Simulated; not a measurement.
# How long does RPA@PBE take for C2Si?

C2Si has 3 atoms, and is taken here with a charge of +1 and with spin multiplicity 4, which need not be its ground state. A run at the RPA@PBE/cc-pVTZ level (94 basis functions) finished in 12 s, on one NVIDIA H100 GPU and 2 threads of an AMD EPYC 7R13 (Zen 3). Every run below took under a minute.

Neighbour distances: Si–C 1.73 to 1.77 Å. Single points, run with an electronic-structure code. Settings: cc-pVTZ (94 functions); unrestricted.

| Method | Energy (hartree) | Correlation energy (hartree) | Wall time | Hardware | Notes |
| --- | --- | --- | --- | --- | --- |
| PBE | −364.73734 | – | 21 s | 1 × NVIDIA H100 + 2 threads, AMD EPYC 7R13 (Zen 3) |  |
| r²SCAN | −364.91935 | – | 12 s | 1 × NVIDIA H100 + 2 threads, AMD EPYC 7R13 (Zen 3) |  |
| HF | −364.08005 | – | 12 s | 1 thread, AMD EPYC 7R13 (Zen 3) |  |
| B3LYP | −364.99614 | – | 14 s | 1 × NVIDIA H100 + 2 threads, AMD EPYC 7R13 (Zen 3) |  |
| HSE06 | −364.75000 | – | 7.5 s | 1 × NVIDIA H100 + 2 threads, AMD EPYC 7R13 (Zen 3) |  |
| ωB97M-V | −364.92485 | – | 19 s | 1 × NVIDIA H100 + 2 threads, AMD EPYC 7R13 (Zen 3) |  |
| B2PLYP | −364.78533 | – | 14 s | 1 × NVIDIA H100 + 2 threads, AMD EPYC 7R13 (Zen 3) | 7 frozen orbitals |
| RPA@PBE | −364.54064 | −0.56742 | 12 s | 1 × NVIDIA H100 + 2 threads, AMD EPYC 7R13 (Zen 3) | 7 frozen orbitals |

No ratio to PBE is drawn for the higher levels, because of searches for a lower state. ⟨S²⟩ of the unrestricted determinant reaches 5.16, against 3.75 for a pure spin state.

The RPA@PBE run was launched with `dft run in.yaml --threads 2 --pin off --events-out ev --progress --plain --max-ram 24576MiB --backend cuda --devices 0, --max-vram 18GiB`.

Each time is the wall time of a single run on a host shared with other jobs, which makes it rough. Other jobs may have used the GPU too. The times of the program are those of a development build of December 2026. Unless noted, its times include a search for a lower state from other starts. Results belong to these settings; their convergence is not shown here.
